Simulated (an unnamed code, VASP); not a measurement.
# The cost of calculations on In3AlN4

The system is a crystal of composition In3AlN4. A run at the HSE06 level (8 atoms, 4×4×4 k mesh) finished in 75 s in the unnamed code, on 4 threads of an Intel Xeon 6975P-C (Granite Rapids).

Cell: 8 atoms, space group Pm, edges of 5.552, 3.417 and 5.969 Å, angles of 90°, 90.2° and 90°, 14.15 Å³ per atom. Single points with forces, stress and bands on a path, computed with the unnamed code. Settings: no spin polarisation. Each one ran with 4 threads of an Intel Xeon 6975P-C (Granite Rapids).

| Method | Basis | k mesh | Gap (eV) | Pressure (GPa) | Largest force (eV/Å) | Wall time | Notes |
| --- | --- | --- | --- | --- | --- | --- | --- |
| PBE | PAW, 420 eV | 6×8×4 | 0.41 | 4.1 | 0.091 | 6.4 s | also fields on a grid |
| r²SCAN | PAW, 500 eV | 6×8×4 | 0.73 | 0.0 | 0.003 | 9.7 s |  |
| HSE06 | PAW, 420 eV | 4×4×4 | 1.42 | −1.2 | 0.164 | 75 s | also fields on a grid |
| PBE0 | PAW, 420 eV | 4×4×4 | 2.08 | −1.4 | 0.167 | 77 s | also fields on a grid |

No ratio to PBE is drawn for r²SCAN, HSE06 or PBE0, since the runs differ in settings.

Starting cell: 8 atoms, space group Pm, edges of 5.608, 3.448 and 6.019 Å, angles of 90°, 90.2° and 90°, 14.55 Å³ per atom. Relaxation of cell and atoms, computed with VASP 6.6.1. Settings: plane waves to 660 eV with PAW (Al, In_d, N); a 4×6×4 k mesh; no spin polarisation; r²SCAN with 1 MPI rank on an Intel Xeon (Emerald Rapids). Result: relaxed volume 14.19 Å³/atom, gap 0.74 eV.

r²SCAN includes a first relaxation with PBE.

The HSE06 run was launched with `dft run input.yaml --threads 4 --pin off --max-ram 6451MiB --backend cpu --events-out ev --progress --plain --runs-dir out`.

Each time is the wall time of a single run on a host shared with other jobs, which makes it rough. The times of the unnamed code are those of a development build of December 2026. Gaps are read on the k mesh, which can miss the band edges. The results hold for the settings shown, and need not be converged.
